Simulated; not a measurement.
# CH5AlOS2 at 11 levels of theory: results, times and hardware

CH5AlOS2 has 10 atoms, and is taken here as neutral and with spin multiplicity 1. A run at the CCSD(T)/def2-TZVPP level (258 basis functions) finished in 2.5 min, on 4 threads of an Arm Neoverse V2. Every run below took under five minutes.

Neighbour distances include: Al–S 2.45 Å, C–S 1.80 to 1.96 Å, Al–C 1.98 Å, C–O 1.36 Å. Single points, run with an electronic-structure code. Each one ran with 4 threads of an Arm Neoverse V2.

| Method | Basis | Energy (hartree) | Correlation energy (hartree) | HOMO–LUMO gap (eV) | Dipole (D) | Wall time | Notes |
| --- | --- | --- | --- | --- | --- | --- | --- |
| LDA | def2-TZVPP (258 functions) | −1150.51101 | – | 4.13 | – | 1.4 s |  |
| revPBE-D4 | def2-TZVPP (258 functions) | −1155.01039 | – | 4.27 | – | 2.4 s |  |
| B97M-V | def2-TZVPP (258 functions) | −1154.93530 | – | 4.78 | – | 11 s |  |
| r²SCAN-D4 | def2-TZVPP (258 functions) | −1155.07554 | – | 4.68 | 1.68 | 6.0 s | also forces |
| HSE06-D4 | def2-TZVPP (258 functions) | −1154.67437 | – | 5.57 | – | 4.0 s |  |
| PBE0-D4 | def2-TZVPP (258 functions) | −1154.70124 | – | 6.35 | – | 3.7 s |  |
| r²SCAN0-D4 | def2-TZVPP (258 functions) | −1155.04318 | – | 6.63 | – | 7.0 s |  |
| PBE-QIDH | def2-TZVPP (258 functions) | −1154.41478 | – | – | – | 7.0 s | 17 frozen orbitals |
| MP2 | def2-QZVPP (474 functions) | −1153.62650 | −0.92338 | – | – | 22 s | 17 frozen orbitals |
| RPA@PBE | def2-TZVPP (258 functions) | −1154.02256 | −1.42568 | – | – | 6.0 s | 17 frozen orbitals |
| CCSD(T) | def2-TZVPP (258 functions) | −1153.61430 | −0.94617 | – | – | 2.5 min | 17 frozen orbitals |

With matching settings and hardware, PBE-QIDH/def2-TZVPP took about 5.0 times as long as LDA/def2-TZVPP, RPA@PBE/def2-TZVPP about 4.3 times and CCSD(T)/def2-TZVPP about 110 times. No ratio to LDA/def2-TZVPP is drawn for r²SCAN-D4/def2-TZVPP or MP2/def2-QZVPP, since the runs differ in settings.

Each time is the wall time of a single run on a shared host, where other jobs can slow it. The program was a development build of December 2026, and later builds may differ in speed. Unless noted, its times include a search for a lower state from other starts. Results belong to these settings; their convergence is not shown here.
